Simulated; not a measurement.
# How long does CCSD(T) take for ZnAsH5O2?

ZnAsH5O2 has 9 atoms, and is taken here as neutral and with spin multiplicity 1. A run at the CCSD(T)/def2-TZVPP level (244 basis functions) took 3.3 min, on 8 threads of an Intel Xeon at 2.5 GHz. Every run below took under five minutes.

Neighbour distances: Zn–As 2.74 Å, Zn–O 1.80 Å, As–H 1.51 Å, O–H 0.96 Å. The geometry need not be a minimum. Single points, computed with an electronic-structure code. Hardware for each run: 8 threads of an Intel Xeon at 2.5 GHz.

| Method | Basis | Energy (hartree) | Correlation energy (hartree) | HOMO–LUMO gap (eV) | Wall time | Notes |
| --- | --- | --- | --- | --- | --- | --- |
| LDA | def2-TZVPP (244 functions) | −4161.53593 | – | – | 2.3 s |  |
| PBE-D4 | def2-TZVPP (244 functions) | −4168.06194 | – | – | 3.1 s |  |
| B97M-V | def2-TZVPP (244 functions) | −4168.00729 | – | – | 8.5 s |  |
| r²SCAN-D4 | def2-TZVPP (244 functions) | −4168.72965 | – | – | 4.9 s |  |
| HF | STO-3G (51 functions) | −4117.10228 | – | – | 2.3 s |  |
| B3LYP-D4 | def2-TZVPP (244 functions) | −4168.93296 | – | – | 4.7 s |  |
| PBE0-D4 | def2-TZVPP (244 functions) | −4168.14198 | – | 7.07 | 4.5 s |  |
| ωB97M-V | def2-TZVPP (244 functions) | −4168.54302 | – | – | 9.5 s |  |
| B2PLYP | def2-TZVPP (244 functions) | −4168.07382 | – | – | 8.5 s | 20 frozen orbitals |
| MP2 | def2-QZVPP (453 functions) | −4166.48198 | −1.65588 | – | 29 s | 20 frozen orbitals |
| RPA@PBE | def2-TZVPP (244 functions) | −4166.49408 | −1.85805 | – | 7.0 s | 20 frozen orbitals |
| CCSD(T) | def2-TZVPP (244 functions) | −4166.03493 | −1.30567 | – | 3.3 min | 20 frozen orbitals |

With matching settings and hardware, B2PLYP/def2-TZVPP took about 2.7 times as long as PBE-D4/def2-TZVPP, RPA@PBE/def2-TZVPP about 2.3 times and CCSD(T)/def2-TZVPP about 63 times. No ratio to PBE-D4/def2-TZVPP is drawn for MP2/def2-QZVPP, since the runs differ in settings.

The CCSD(T)/def2-TZVPP run was launched with `dft run in.yaml --threads 8 --pin off --events-out ev --progress --plain --max-ram 19148MiB`.

Each time is the wall time of a single run on a shared host, where other jobs can slow it. The times of the program are those of a development build of December 2026. Unless noted, its times include a search for a lower state from other starts. The results hold for the settings shown, and need not be converged.
